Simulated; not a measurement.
# How long does r²SCAN take for AgI2?

The system is a crystal of composition AgI2. A relaxation of cell and atoms at the r²SCAN level (3 atoms, 12×12×8 k mesh) took 16 min, on 1 thread of an Arm Neoverse V2.

Starting cell: 3 atoms, space group P-4m2, edges of 4.286, 4.286 and 6.355 Å, angles of 90°, 38.91 Å³ per atom. Relaxations of cell and atoms, run with an electronic-structure code. Settings: no spin polarisation.

| Method | Basis | k mesh | Relaxed volume (Å³/atom) | Gap (eV) | Wall time | Hardware | Notes |
| --- | --- | --- | --- | --- | --- | --- | --- |
| PBE-D3(BJ) | PAW, 420 eV | 12×12×8 | 34.48 | none | 3.1 min | 1 thread, Intel Xeon 6975P-C (Granite Rapids) |  |
| PBEsol | PAW, 420 eV | 10×10×8 | 34.02 | none | 4.8 min | 1 thread, Arm Neoverse V2 | also fields on a grid |
| r²SCAN | PAW, 500 eV | 12×12×8 | 37.80 | none | 16 min | 1 thread, Arm Neoverse V2 |  |

No ratio to PBE-D3(BJ) is drawn for r²SCAN, since the runs differ in hardware and settings.

The r²SCAN run was launched with `dft run input.yaml --threads 1 --pin off --max-ram 2560MiB --backend cpu --events-out ev --progress --plain --runs-dir out`.

Each time is the wall time of a single run on a shared host, where other jobs can slow it. The times of the program are those of a development build of December 2026. The results hold for the settings shown, and need not be converged.
